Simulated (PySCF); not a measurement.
# Timings for C5H5NSSi: KT2 and PBE0

C5H5NSSi (SMILES C#Cc1scnc1[SiH3]) has 13 atoms, and is taken here as neutral and with spin multiplicity 1. A run at the PBE0/def2-SVP level (145 basis functions) needed 11 s in PySCF, on 1 thread of an Intel Xeon Platinum 8259CL (Cascade Lake).

Neighbour distances include: C–S 1.74 Å, Si–C 1.88 Å, C–N 1.28 to 1.36 Å, C–C 1.20 to 1.40 Å. Single point, computed with PySCF 2.14.0 (with in-house routines). Settings: def2-SVP (145 functions); density fitting; continuum solvent, cyclohexane. PBE0 took 11 s on 1 thread of an Intel Xeon Platinum 8259CL (Cascade Lake). Result: energy −934.93771 hartree, HOMO–LUMO gap 5.38 eV, dipole 1.43 D.

The geometry is the same as above. NMR calculation, run with PySCF 2.14.0 (with in-house routines). Settings: pcSseg-1 (175 functions); density fitting; continuum solvent, cyclohexane. KT2 took 27 s on 1 thread of an Intel Xeon Platinum 8259CL (Cascade Lake). Result: mean C shielding 68.4 ppm, mean H shielding 26.38 ppm, HOMO–LUMO gap 3.58 eV.

Each time is the wall time of a single run on a shared host, where other jobs can slow it. The results hold for the settings shown, and need not be converged.
